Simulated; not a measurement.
# The cost of calculations on C3H3Zn

C3H3Zn has 7 atoms, and is taken here with a charge of +1 and with spin multiplicity 1. A run at the CCSD(T)/def2-TZVP level (159 basis functions) needed 98 s, on 2 threads of an Intel Xeon at 2.5 GHz (Skylake/Cascade Lake). Every run below took under five minutes.

Neighbour distances: Zn–C 2.15 Å, C–C 1.33 to 1.44 Å, C–H 1.07 to 1.08 Å. Single points, run with an electronic-structure code. Each run used 2 threads of an Intel Xeon at 2.5 GHz (Skylake/Cascade Lake).
- r²SCAN-D4 (def2-SVP, 88 functions; no search from other starts): 2.8 s; energy −1894.70089 hartree, HOMO–LUMO gap 2.66 eV
- HF (STO-3G, 36 functions): 2.1 s; energy −1870.92219 hartree

No cost ratio is given, since the runs differ in settings.

Another geometry was used too. Neighbour distances: Zn–C 2.18 Å, C–C 1.32 to 1.43 Å, C–H 1.09 to 1.10 Å. Single point, computed with an electronic-structure code. Settings: def2-TZVP (159 functions). CCSD(T) (8 frozen orbitals) took 98 s on 2 threads of an Intel Xeon at 2.5 GHz (Skylake/Cascade Lake). Result: energy −1893.90832 hartree, correlation energy −1.08618 hartree.

The CCSD(T)/def2-TZVP run was launched with `dft run input.yaml --threads 2 --pin off --max-ram 4350MiB --events-out events.jsonl --progress --plain --runs-dir runs`.

Times are wall-clock times, each measured once on a shared host, where other jobs can slow it. The program was a development build of December 2026, and later builds may differ in speed. Unless noted, its times include a search for a lower state from other starts. The results hold for the settings shown, and need not be converged.
